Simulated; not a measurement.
# CH3AlSi: results and run times by method

CH3AlSi (SMILES [CH]1=[SiH][AlH]1) has 6 atoms, and is taken here as neutral and with spin multiplicity 1. A run at the CCSD(T)/def2-TZVPP level (157 basis functions) finished in 11 s, on 2 threads of an Arm Neoverse V1. Every run below took under a minute.

Neighbour distances include: Al–Si 2.27 Å, Si–C 1.76 Å, Al–C 1.88 Å, Si–H 1.50 Å. Single points, computed with an electronic-structure code. Settings: def2-TZVPP (157 functions). Each one ran with 2 threads of an Arm Neoverse V1.
- PBE-D4: 1.5 s; energy −571.44041 hartree
- r²SCAN-D4: 3.1 s; energy −571.69686 hartree
- B3LYP-D4: 2.0 s; energy −571.82545 hartree
- PBE0-D4: 1.9 s; energy −571.49079 hartree, HOMO–LUMO gap 5.44 eV
- ωB97M-V: 7.0 s; energy −571.71390 hartree
- CCSD(T) (11 frozen orbitals): 11 s; energy −570.79913 hartree, correlation energy −0.39973 hartree

With matching settings and hardware, r²SCAN-D4 took about 2.0 times as long as PBE-D4, ωB97M-V about 4.7 times and CCSD(T) about 7.3 times.

The CCSD(T) run was launched with `dft run in.yaml --threads 2 --pin off --events-out ev --progress --plain --max-ram 4352MiB`.

Times are wall-clock times, each measured once on a shared host, where other jobs can slow it. The program was a development build of December 2026, and later builds may differ in speed. Unless noted, its times include a search for a lower state from other starts. Results belong to these settings; their convergence is not shown here.
